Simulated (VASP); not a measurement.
# PdAl: results and run times by method

The system is a crystal of composition PdAl. A run at the r²SCAN level (4 atoms, 12×12×10 k mesh) finished in 8.4 min in VASP, with 1 MPI rank on an AMD EPYC (Zen 5). Every run below took under ten minutes.

Cell: 4 atoms, space group P6/mmm, edges of 4.660, 4.660 and 4.809 Å, angles of 90°, 90° and 120°, 22.61 Å³ per atom. Single points with forces and stress, run with VASP 6.6.1. Settings: a 12×12×10 k mesh; no spin polarisation. Each one ran with 1 MPI rank on an AMD EPYC (Zen 5).
- PBE (plane waves to 500 eV with PAW (Al, Pd); also fields on a grid): 2.3 min; no gap, pressure 0.0 GPa
- r²SCAN (plane waves to 550 eV with PAW (Al, Pd)): 8.4 min; no gap, pressure −2.0 GPa

No ratio is drawn from the two times, since the runs differ in settings. The time of r²SCAN includes a first step with PBE, which took 2.0 min.

Each step of the r²SCAN run was launched with `mpirun -np 1 vasp_std > vasp.out`.

Times are wall-clock times, each measured once on a host shared with other jobs, which makes it rough. Results belong to these settings; their convergence is not shown here.
